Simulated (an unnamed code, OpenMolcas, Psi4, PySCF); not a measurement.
# CH3Cl2Pb: results and run times by method

CH3Cl2Pb (SMILES [CH3][Pb-]([Cl])[Cl]) has 7 atoms, and is taken here with a charge of −1 and with spin multiplicity 1. A run at the CCSD(T)/def2-SVP level (91 basis functions) finished in 25 s in PySCF, on 1 thread of an Intel Xeon Platinum 8488C (Sapphire Rapids).

Neighbour distances: Pb–Cl 2.61 Å, Pb–C 2.40 Å, C–H 1.08 to 1.09 Å. Single points, run with PySCF 2.14.0. Settings: def2-SVP (91 functions); core potential.

| Method | Energy (hartree) | Correlation energy (hartree) | HOMO–LUMO gap (eV) | Wall time | Hardware | Notes |
| --- | --- | --- | --- | --- | --- | --- |
| PBE | −1152.61562 | – | 3.59 | 20 s | 1 thread, Intel Xeon Platinum 8488C (Sapphire Rapids) |  |
| revPBE | −1152.91872 | – | 3.64 | 19 s | 1 thread, Intel Xeon Platinum 8488C (Sapphire Rapids) |  |
| TPSS | −1153.02450 | – | 3.76 | 30 s | 1 thread, Intel Xeon Platinum 8488C (Sapphire Rapids) |  |
| r²SCAN | −1153.03656 | – | 4.05 | 29 s | 1 thread, Intel Xeon Platinum 8488C (Sapphire Rapids) |  |
| HF | −1150.26686 | – | 10.37 | 5.7 s | 1 thread, Intel Xeon 6975P-C (Granite Rapids) | also forces |
| B3LYP | −1153.12364 | – | 4.91 | 18 s | 1 thread, Intel Xeon Platinum 8488C (Sapphire Rapids) |  |
| M06-2X | −1152.84649 | – | 7.23 | 28 s | 1 thread, Intel Xeon Platinum 8488C (Sapphire Rapids) |  |
| PBE0 | −1152.67221 | – | 5.33 | 17 s | 1 thread, Intel Xeon Platinum 8488C (Sapphire Rapids) |  |
| B2PLYP | −1152.35095 | – | – | 16 s | 1 thread, Intel Xeon Platinum 8488C (Sapphire Rapids) | 15 frozen orbitals |
| MP2 | −1150.77660 | −0.50984 | – | 1.7 s | 1 thread, Intel Xeon 6975P-C (Granite Rapids) | 15 frozen orbitals; density fitting with def2-universal-jkfit |
| CCSD(T) | −1150.83823 | −0.57137 | – | 25 s | 1 thread, Intel Xeon Platinum 8488C (Sapphire Rapids) | 15 frozen orbitals |

With matching settings and hardware, PBE0 took about 0.85 times as long as PBE, B2PLYP about 0.78 times and CCSD(T) about 1.3 times. A ratio under one can come from fewer iterations or a quieter host. No ratio to PBE is drawn for MP2, since the runs differ in hardware and settings.

The geometry is the same as above. Single points, computed with Psi4 1.11. Settings: def2-SVP (91 functions); core potential.

| Method | Energy (hartree) | Correlation energy (hartree) | HOMO–LUMO gap (eV) | Notes |
| --- | --- | --- | --- | --- |
| SVWN5 | −1149.41195 | – | 3.51 | also forces |
| M06-L | −1153.15860 | – | 4.07 | also forces |
| HF | −1150.26686 | – | 10.37 | also forces |
| B3LYP | −1153.12363 | – | 4.91 | also forces |
| B2PLYP | −1152.35095 | – | – | 15 frozen orbitals; density fitting for correlation |
| MP3 | −1150.81870 | −0.55184 | – | 15 frozen orbitals |
| CCSD | −1150.82432 | −0.55746 | – | 15 frozen orbitals |

The geometry is the same as above. Single points, computed with the unnamed code. Settings: def2-SVP (91 functions); core potential. Hardware for each run: 1 thread of an Intel Xeon 6975P-C (Granite Rapids).

| Method | Energy (hartree) | Correlation energy (hartree) | HOMO–LUMO gap (eV) | Notes |
| --- | --- | --- | --- | --- |
| PBE | −1152.61563 | – | 3.59 |  |
| r²SCAN | −1153.03659 | – | 4.05 |  |
| HF | −1150.26686 | – | 10.37 |  |
| PBE0 | −1152.67221 | – | 5.33 |  |
| MP2 | −1150.77680 | −0.50994 | – | 15 frozen orbitals |
| CCSD(T) | −1150.83823 | −0.57137 | – | 15 frozen orbitals |

MP2 gives 89 % of the correlation energy of CCSD(T).

The geometry is the same as above. Single points, computed with OpenMolcas 26.06. Settings: def2-SVP (91 functions); core potential. Each one ran with 1 thread of an AMD EPYC 9R45 (Zen 5).

| Method | Energy (hartree) | Correlation energy (hartree) | HOMO–LUMO gap (eV) | Notes |
| --- | --- | --- | --- | --- |
| PBE | −1152.61563 | – | 3.59 | also forces |
| r²SCAN | −1153.03636 | – | 4.05 | also forces |
| HF | −1150.26686 | – | 10.37 | also forces |
| PBE0 | −1152.67221 | – | 5.33 | also forces |
| B2PLYP | −1152.35095 | – | – | 15 frozen orbitals |
| MP2 | −1150.77680 | −0.50994 | – | 15 frozen orbitals |
| CCSD(T) | −1150.83823 | −0.57137 | – | 15 frozen orbitals |

MP2 gives 89 % of the correlation energy of CCSD(T).

The CCSD(T) (PySCF) run was launched with `OMP_NUM_THREADS=1 python input.py`.

Each time is the wall time of a single run on a host shared with other jobs, which makes it rough. Results belong to these settings; their convergence is not shown here.
